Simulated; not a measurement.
Sn2Si at 6 levels of theory: results, times and hardware

Sn2Si has 3 atoms, and is taken here with a charge of −1 and with spin multiplicity 2. A run at the CCSD(T)/def2-TZVPPD level (160 basis functions) needed 30 s, on 4 threads of an Intel Xeon 6975P-C (Granite Rapids), building on an earlier run. Every run below took under a minute.

Neighbour distances: Sn–Si 2.43 to 2.44 Å. Single points, run with an electronic-structure code. Settings: unrestricted; no search from other starts; core potential; started from an earlier run. Each run used 4 threads of an Intel Xeon 6975P-C (Granite Rapids).

Method     Basis                        Energy (hartree)  Correlation energy (hartree)  Wall time  Notes
PBE-D4     def2-TZVPD (155 functions)   −718.01584        –                             22 s       also forces
r²SCAN-D4  def2-TZVPD (155 functions)   −718.28733        –                             13 s
HF         def2-TZVPD (155 functions)   −715.67097        –                             6.0 s
PBE0-D4    def2-TZVPD (155 functions)   −718.04251        –                             10 s
B2PLYP     def2-TZVPD (155 functions)   −717.60834        –                             12 s       13 frozen orbitals
CCSD(T)    def2-TZVPPD (160 functions)  −716.40683        −0.73580                      30 s       13 frozen orbitals

No ratio to PBE-D4/def2-TZVPD is drawn for the higher levels, since the runs differ in settings. The highest filled level lies above zero in at least one run, where the extra charge is then held only by the finite basis. ⟨S²⟩ of the unrestricted determinant reaches 1.90, against 0.75 for a pure spin state. The T1 diagnostic reaches 0.056, so coupled cluster is less dependable here than usual.

The CCSD(T)/def2-TZVPPD run was launched with:
    dft run in.yaml --threads 4 --pin off --events-out ev --progress --plain --max-ram 3916MiB

Times are wall-clock times, each measured once on a host shared with other jobs, which makes it rough. The times of the program are those of a development build of December 2026. Results belong to these settings; their convergence is not shown here.
